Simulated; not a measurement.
# The cost of calculations on GeP3

The system is a crystal of composition GeP3. A run at the r²SCAN level (8 atoms, 6×6×6 k mesh) took 8.9 s, on 2 threads of an AMD EPYC 7R13 (Zen 3). Every run below took under a minute.

Cell: 8 atoms, space group R-3m, edges of 5.116 Å, angles of 88.2°, 16.72 Å³ per atom. Single points with forces, stress and bands on a path, computed with an electronic-structure code. Settings: a 6×6×6 k mesh; no spin polarisation. Each run used 2 threads of an AMD EPYC 7R13 (Zen 3).
- PBE (plane waves to 420 eV with PAW): 6.6 s; no gap, pressure 3.5 GPa, largest force 0.066 eV/Å
- r²SCAN (plane waves to 500 eV with PAW): 8.9 s; no gap, pressure 1.8 GPa, largest force 0.257 eV/Å

No ratio is drawn from the two times, since the runs differ in settings.

Starting cell: 8 atoms, space group R-3m, edges of 5.061 Å, angles of 88.8°, 16.19 Å³ per atom. Relaxation of cell and atoms, run with an electronic-structure code. Settings: plane waves to 500 eV with PAW; a 4×4×4 k mesh; no spin polarisation. r²SCAN+rVV10 took 40 s on 2 threads of an AMD EPYC 7R13 (Zen 3). Result: relaxed volume 16.72 Å³/atom, no gap.

The r²SCAN run was launched with `dft run input.yaml --threads 2 --pin off --max-ram 18432MiB --backend cpu --events-out ev --progress --plain --runs-dir out`.

Each time is the wall time of a single run on a shared host, where other jobs can slow it. The times of the program are those of a development build of December 2026. The results hold for the settings shown, and need not be converged.
